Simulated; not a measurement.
The cost of calculations on SiBrF

SiBrF has 3 atoms, and is taken here with a charge of +1 and with spin multiplicity 2. A run at the CCSD(T)/def2-TZVPP level (121 basis functions) needed 17 s, on 4 threads of an Arm Neoverse V1. Every run below took under a minute.

Neighbour distances: Si–Br 2.25 Å, Si–F 1.60 Å. Single points, computed with an electronic-structure code. Settings: unrestricted. Each run used 4 threads of an Arm Neoverse V1.

Method     Basis                       Energy (hartree)  Correlation energy (hartree)  Wall time  Notes
PBE-D4     def2-TZVPP (121 functions)  −2962.63534       –                             3.7 s
r²SCAN-D4  def2-TZVPP (121 functions)  −2963.17291       –                             13 s
B3LYP-D4   def2-TZVPP (121 functions)  −2963.30317       –                             2.8 s
PBE0-D4    def2-TZVPP (121 functions)  −2962.73905       –                             2.2 s
ωB97M-V    def2-TZVPP (121 functions)  −2963.07112       –                             8.5 s
B2PLYP     def2-TZVPP (121 functions)  −2962.70156       –                             5.5 s      15 frozen orbitals
MP2        def2-QZVPP (216 functions)  −2961.58059       −0.93806                      20 s       15 frozen orbitals
CCSD(T)    def2-TZVPP (121 functions)  −2961.20450       −0.62528                      17 s       15 frozen orbitals

No ratio to PBE-D4/def2-TZVPP is drawn for the higher levels, because of different settings or searches for a lower state.

The CCSD(T)/def2-TZVPP run was launched with:
    dft run in.yaml --threads 4 --pin off --events-out ev --progress --plain --max-ram 10444MiB

Times are wall-clock times, each measured once on a shared host, where other jobs can slow it. The times of the program are those of a development build of December 2026. Unless noted, its times include a search for a lower state from other starts. Results belong to these settings; their convergence is not shown here.
